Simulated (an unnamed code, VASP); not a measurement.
# CaAgI3: PBEsol and r²SCAN

The system is a crystal of composition CaAgI3. A relaxation of cell and atoms at the r²SCAN+rVV10 level (10 atoms, 4×4×4 k mesh) finished in 3.2 h in VASP, with 1 MPI rank on an Intel Xeon.

Starting cell: 10 atoms, space group I4/mcm, edges of 7.881 Å, angles of 118.2°, 118.2° and 93.2°, 35.51 Å³ per atom. Relaxation of cell and atoms, computed with VASP 6.6.1. Settings: plane waves to 550 eV with PAW (Ag, Ca_sv, I); a 4×4×4 k mesh; no spin polarisation. r²SCAN+rVV10 took 3.2 h with 1 MPI rank on an Intel Xeon. Result: relaxed volume 37.04 Å³/atom, gap 0.90 eV.

The time of r²SCAN+rVV10 includes a first relaxation with PBE, which took 47 min.

Starting cell: 20 atoms, space group P1, edges of 7.812, 7.864 and 15.862 Å, angles of 118.7°, 117.6° and 93.2°, 35.37 Å³ per atom. Relaxation of cell and atoms, computed with the unnamed code. Settings: plane waves to 420 eV with PAW; a 4×4×4 k mesh; no spin polarisation; PBEsol. Result: relaxed volume 34.58 Å³/atom, gap 1.89 eV.

Each step of the r²SCAN+rVV10 run was launched with `mpirun -np 1 vasp_std > vasp.out`.

Each time is the wall time of a single run on a host shared with other jobs, which makes it rough. Gaps are read on the k mesh, which can miss the band edges. Results belong to these settings; their convergence is not shown here.
